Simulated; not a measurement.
BGe2Si7H13OCl2 at 10 levels of theory: results, times and hardware

BGe2Si7H13OCl2 has 26 atoms, and is taken here as neutral and with spin multiplicity 1. A run at the CCSD(T)/def2-TZVP level (504 basis functions) needed 4.5 min, on one NVIDIA H100 GPU and 4 threads of an AMD EPYC 7R13 (Zen 3). Every run below took under five minutes.

Neighbour distances include: Ge–Ge 2.46 Å, Ge–Si 2.39 to 2.40 Å, Ge–O 1.84 Å, Si–Si 2.35 to 2.36 Å. Single points, computed with an electronic-structure code. Each run used one NVIDIA H100 GPU and 4 threads of an AMD EPYC 7R13 (Zen 3).

Method     Basis                      Energy (hartree)  Dipole (D)  Wall time  Notes
LDA        def2-TZVPP                 −7190.90629       2.97        5.8 s      also forces
PBE-D4     def2-TZVPP                 −7207.02323       2.80        4.8 s      also forces
B97M-V     def2-TZVPP                 −7207.62336       2.54        8.7 s      also forces
r²SCAN-D4  def2-TZVPP                 −7208.85939       2.91        8.5 s      also forces
B3LYP-D4   def2-TZVPP                 −7209.47950       2.93        9.9 s      also forces
PBE0-D4    def2-TZVPP                 −7207.41206       2.94        7.0 s      also forces
ωB97M-V    def2-TZVPP                 −7208.67569       2.98        10 s       also forces
B2PLYP     def2-TZVPP                 −7207.21181       –           7.7 s
MP2        def2-TZVPP                 −7201.81216       –           7.5 s
CCSD(T)    def2-TZVP (504 functions)  −7202.00203       –           4.5 min

No ratio to PBE-D4/def2-TZVPP is drawn for the higher levels, because of different settings or a GPU on a shared host.

Times are wall-clock times, each measured once on a host shared with other jobs, which makes it rough. Other jobs may have used the GPU too. The times of the program are those of a development build of December 2026. Unless noted, its times include a search for a lower state from other starts. Results belong to these settings; their convergence is not shown here.
